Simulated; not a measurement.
# PdCu: results and run times by method

The system is a crystal of composition PdCu. A relaxation of cell and atoms at the HSE06 level (2 atoms, 6×6×6 k mesh) finished in 6.7 min, on one NVIDIA H100 GPU and 2 threads of an AMD EPYC 7R13 (Zen 3).

Starting cell: 2 atoms, space group R-3m, edges of 4.500 Å, angles of 35°, 13.41 Å³ per atom. Relaxations of cell and atoms, computed with an electronic-structure code. Settings: no spin polarisation.
- PBE-D4 (plane waves to 420 eV with PAW; 11×11×11 mesh): 27 s on 2 threads of an AMD EPYC (Zen 3); relaxed volume 13.35 Å³/atom, no gap
- RPBE (plane waves to 420 eV with PAW; 11×11×11 mesh): 39 s on 2 threads of an AMD EPYC (Zen 3); relaxed volume 14.24 Å³/atom, no gap
- r²SCAN (plane waves to 500 eV with PAW; 11×11×11 mesh): 19 s on 2 threads of an Arm Neoverse V1; relaxed volume 13.36 Å³/atom, no gap
- HF (plane waves to 420 eV with PAW; 6×6×6 mesh): 9.9 min on 2 threads of an Arm Neoverse N1; relaxed volume 16.76 Å³/atom, no gap
- HSE06 (plane waves to 420 eV with PAW; 6×6×6 mesh): 6.7 min on one NVIDIA H100 GPU and 2 threads of an AMD EPYC 7R13 (Zen 3); relaxed volume 13.57 Å³/atom, no gap
- PBE0 (plane waves to 420 eV with PAW; 6×6×6 mesh): 3.4 min on 2 threads of an Intel Xeon Platinum 8375C (Ice Lake); relaxed volume 13.56 Å³/atom, no gap

No ratio to PBE-D4 is drawn for r²SCAN, HSE06 or PBE0, since the runs differ in hardware and settings.

The PBE0 run was launched with `dft run input.yaml --threads 2 --pin off --max-ram 5632MiB --backend cpu --events-out ev --progress --plain --runs-dir out`.

Each time is the wall time of a single run on a host shared with other jobs, which makes it rough. Other jobs may have used the GPU too. The times of the program are those of a development build of December 2026. The 6×6×6 mesh is coarse, and a denser one would cost more. Results belong to these settings; their convergence is not shown here.
